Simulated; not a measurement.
# Timings for Ag3Cu13I16: PBEsol and r²SCAN

The system is a periodic cell of composition Ag3Cu13I16. A run at the r²SCAN level (64 atoms, 1×1×1 shifted k mesh) finished in 6.7 s, on one NVIDIA GB200 GPU and 8 threads of an Arm Neoverse V2. Every run below took under ten seconds.

Cell: 64 atoms, space group P1, edges of 12.062 Å, angles of 90°, 27.42 Å³ per atom. Single point with forces, populations and analysis of states, computed with an electronic-structure code. Settings: plane waves to 500 eV with PAW; a 1×1×1 shifted k mesh; no spin polarisation; symmetry off. r²SCAN took 6.7 s on one NVIDIA GB200 GPU and 8 threads of an Arm Neoverse V2. Result: gap 2.45 eV, largest force 0.083 eV/Å.

Starting cell: 64 atoms, space group P1, edges of 12.075 Å, angles of 90°, 27.51 Å³ per atom. Relaxation of the atoms and part of the cell, computed with an electronic-structure code. Further output: populations. Settings: plane waves to 420 eV with PAW; a 1×1×1 shifted k mesh; no spin polarisation; symmetry off. PBEsol took 8.0 s on one NVIDIA GB200 GPU and 8 threads of an Arm Neoverse V2. Result: relaxed volume 27.42 Å³/atom, gap 1.92 eV.

The r²SCAN run was launched with `dft run in.yaml --threads 8 --pin off --max-ram 118750MiB --runs-dir r --events-out ev --progress --plain --backend cuda --devices 0, --max-vram 170GiB`.

Each time is the wall time of a single run on a host shared with other jobs, which makes it rough. Other jobs may have used the GPU too. The program was a development build of December 2026, and later builds may differ in speed. Gaps are read on the k mesh, which can miss the band edges. The results hold for the settings shown, and need not be converged.
